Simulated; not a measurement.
# Li2Se: results and run times by method

The system is a crystal of composition Li2Se. A relaxation of cell and atoms at the r²SCAN+rVV10 level (3 atoms, 12×12×4 k mesh) took 1.7 min, on 2 threads of an AMD EPYC 7R13 (Zen 3). Every run below took under five minutes.

Starting cell: 3 atoms, space group P-6m2, edges of 3.931, 3.931 and 7.408 Å, angles of 90°, 90° and 120°, 33.04 Å³ per atom. Relaxation of cell and atoms, run with an electronic-structure code. Settings: plane waves to 500 eV with PAW; a 12×12×4 k mesh; no spin polarisation. r²SCAN+rVV10 took 1.7 min on 2 threads of an AMD EPYC 7R13 (Zen 3). Result: relaxed volume 26.82 Å³/atom, gap 0.53 eV.

Starting cell: 6 atoms, space group P-6m2, edges of 3.571, 3.571 and 13.997 Å, angles of 90°, 90° and 120°, 25.76 Å³ per atom. Relaxation of cell and atoms, computed with an electronic-structure code. Settings: plane waves to 420 eV with PAW; a 6×6×2 k mesh; no spin polarisation. PBE took 3.2 min on 1 thread of an Arm Neoverse N1. Result: relaxed volume 22.69 Å³/atom, gap 1.25 eV.

The r²SCAN+rVV10 run was launched with `dft run input.yaml --threads 2 --pin off --max-ram 29491MiB --backend cpu --events-out ev --progress --plain --runs-dir out`.

Each time is the wall time of a single run on a shared host, where other jobs can slow it. The program was a development build of December 2026, and later builds may differ in speed. Gaps are read on the k mesh, which can miss the band edges. Results belong to these settings; their convergence is not shown here.
